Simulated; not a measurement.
# C6H18Cl3CrN2 at 3 levels of theory: results, times and hardware

C6H18Cl3CrN2 has 30 atoms, and is taken here with a charge of −1 and with spin multiplicity 3, which need not be its ground state. A run at the PBE0-D4/def2-TZVP level (512 basis functions) finished in 10 s, on one NVIDIA H100 GPU and 2 threads of an AMD EPYC 7R13 (Zen 3). Every run below took under a minute.

Neighbour distances: Cr–Cl 2.25 to 2.29 Å, Cr–N 2.18 Å, C–N 1.48 Å, C–H 1.10 to 1.11 Å. Single points, run with an electronic-structure code. Settings: def2-TZVP (512 functions); unrestricted; no search from other starts; density fitting. Each run used one NVIDIA H100 GPU and 2 threads of an AMD EPYC 7R13 (Zen 3).

| Method | Energy (hartree) | Wall time | Notes |
| --- | --- | --- | --- |
| PBE-D4 | −2773.21397 | 7.5 s | started from an earlier run |
| r²SCAN-D4 | −2774.14625 | 15 s | started from an earlier run |
| PBE0-D4 | −2773.39252 | 10 s |  |

No ratio to PBE-D4 is drawn for r²SCAN-D4 or PBE0-D4, because of different settings or a start from an earlier run. The highest filled level lies above zero in at least one run, where the extra charge is then held only by the finite basis. ⟨S²⟩ of the unrestricted determinant reaches 2.89, against 2.00 for a pure spin state.

The PBE0-D4 run was launched with `dft run in.yaml --threads 2 --pin off --events-out ev --progress --plain --max-ram 20480MiB --backend cuda --devices 0, --max-vram 18GiB`.

Times are wall-clock times, each measured once on a host shared with other jobs, which makes it rough. Other jobs may have used the GPU too. The program was a development build of December 2026, and later builds may differ in speed. Results belong to these settings; their convergence is not shown here.
